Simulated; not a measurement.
# What PBE and HSE06 cost for MgAl14N16

The system is a supercell of composition MgAl14N16 with a charge of −4 per cell. A run at the HSE06 level (31 atoms, 1×1×1 shifted k mesh) needed 10 s, on 8 threads of an Arm Neoverse V2. Every run below took under a minute.

Cell: 31 atoms, edges of 6.260, 6.260 and 10.035 Å, angles of 90°, 90° and 120°, 10.98 Å³ per atom. Single points with forces, computed with an electronic-structure code. Settings: no spin polarisation. Hardware for each run: 8 threads of an Arm Neoverse V2.
- LDA (plane waves to 420 eV with PAW (an earlier set); 1×1×1 shifted mesh): 1.2 s; gap 4.45 eV, largest force 0.286 eV/Å
- PBE (plane waves to 420 eV with PAW (an earlier set); 2×2×2 shifted mesh): 2.6 s; gap 4.08 eV, largest force 0.587 eV/Å
- r²SCAN (plane waves to 500 eV with PAW (an earlier set); 1×1×1 shifted mesh): 2.3 s; gap 5.18 eV, largest force 0.258 eV/Å
- HSE06 (plane waves to 420 eV with PAW (an earlier set); 1×1×1 shifted mesh): 10 s; gap 5.90 eV, largest force 0.244 eV/Å

At the same numerical settings on the same kind of machine, HSE06 took about 8.8 times as long as LDA. No ratio to LDA is drawn for r²SCAN, since the runs differ in settings. From LDA to HSE06 the gap goes from 4.45 to 5.90 eV.

The HSE06 run was launched with `dft run input.yaml --threads 8 --pin off --max-ram 19783MiB --backend cpu --events-out ev --progress --plain --runs-dir out`.

Each time is the wall time of a single run on a host shared with other jobs, which makes it rough. The times of the program are those of a development build of December 2026. Gaps lie between the cell's highest filled and lowest empty level on the k mesh. The 1×1×1 mesh is coarse, and a denser one would cost more. Results belong to these settings; their convergence is not shown here.
